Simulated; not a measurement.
How long does r²SCAN take for Ga2H2Br2F2?

Ga2H2Br2F2 has 8 atoms, and is taken here as neutral and with spin multiplicity 1. A run at the r²SCAN-D4/def2-SVP level (166 basis functions) needed 6.6 s, on 2 threads of an Arm Neoverse V1.

Neighbour distances: Ga–F 2.19 to 2.21 Å, Br–H 1.39 to 1.40 Å. No bond of normal length joins HBr, HBr, GaF and GaF, which come within 1.92 Å. Single points, run with an electronic-structure code. Hardware for each run: 2 threads of an Arm Neoverse V1.

Method     Basis                     Energy (hartree)  HOMO–LUMO gap (eV)  Wall time  Notes
r²SCAN-D4  def2-SVP (166 functions)  −9197.64410       4.41                6.6 s      no search from other starts
HF         STO-3G (84 functions)     −9088.14780       –                   27 s

No cost ratio is given, since the runs differ in settings.

The r²SCAN-D4/def2-SVP run was launched with:
    dft run input.yaml --threads 2 --pin off --max-ram 6090MiB --events-out events.jsonl --progress --plain --runs-dir runs

Times are wall-clock times, each measured once on a host shared with other jobs, which makes it rough. The program was a development build of December 2026, and later builds may differ in speed. Unless noted, its times include a search for a lower state from other starts. Results belong to these settings; their convergence is not shown here.
